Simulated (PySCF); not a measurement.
How long does PBE0 take for C5H8OSi2?

C5H8OSi2 (SMILES C#C[SiH2]C#C[SiH2]OC) has 16 atoms, and is taken here as neutral and with spin multiplicity 1. A TDDFT calculation at the PBE0/def2-SVPD level (235 basis functions) needed 43 s in PySCF, on 1 thread of an Arm Neoverse V2. Every run below took under a minute.

Neighbour distances include: Si–O 1.62 Å, Si–C 1.85 to 1.86 Å, C–O 1.39 Å, C–C 1.20 to 1.21 Å. TDDFT calculations with polarisability, computed with PySCF 2.14.0 (with in-house routines). Settings: density fitting. Each run used 1 thread of an Arm Neoverse V2.

Method  Basis                      Lowest singlet excitation (eV)  HOMO–LUMO gap (eV)  Wall time  Notes
B97-D   def2-SVP (160 functions)   5.13                            5.08                24 s       1 singlet and 5 triplets
PBE0    def2-SVPD (235 functions)  5.44                            7.16                43 s       6 singlets and 2 triplets

No ratio is drawn from the two times, since the runs differ in settings.

Times are wall-clock times, each measured once on a shared host, where other jobs can slow it. Results belong to these settings; their convergence is not shown here.
